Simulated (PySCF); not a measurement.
# C6H8BF2N at 2 levels of theory: results, times and hardware

C6H8BF2N has 18 atoms, and is taken here as neutral and with spin multiplicity 1. An NMR calculation at the PBE0/pcSseg-1 level (210 basis functions) needed 1.8 min in PySCF, on 1 thread of an Intel Xeon at 2.5 GHz. Every run below took under five minutes.

Neighbour distances include: B–F 1.32 Å, C–N 1.26 to 1.41 Å, C–C 1.54 to 1.88 Å, B–C 1.55 Å. NMR calculations, run with PySCF 2.14.0 (with in-house routines). Settings: pcSseg-1 (210 functions); density fitting. Each run used 1 thread of an Intel Xeon at 2.5 GHz.

| Method | Mean C shielding (ppm) | Mean H shielding (ppm) | HOMO–LUMO gap (eV) | Wall time | Notes |
| --- | --- | --- | --- | --- | --- |
| KT3 | 117.9 | 28.09 | 4.48 | 2.5 min |  |
| PBE0 | 117.7 | 28.04 | 6.81 | 1.8 min | also field gradients |

No cost ratio is given, since the runs differ in settings.

Each time is the wall time of a single run on a shared host, where other jobs can slow it. The results hold for the settings shown, and need not be converged.
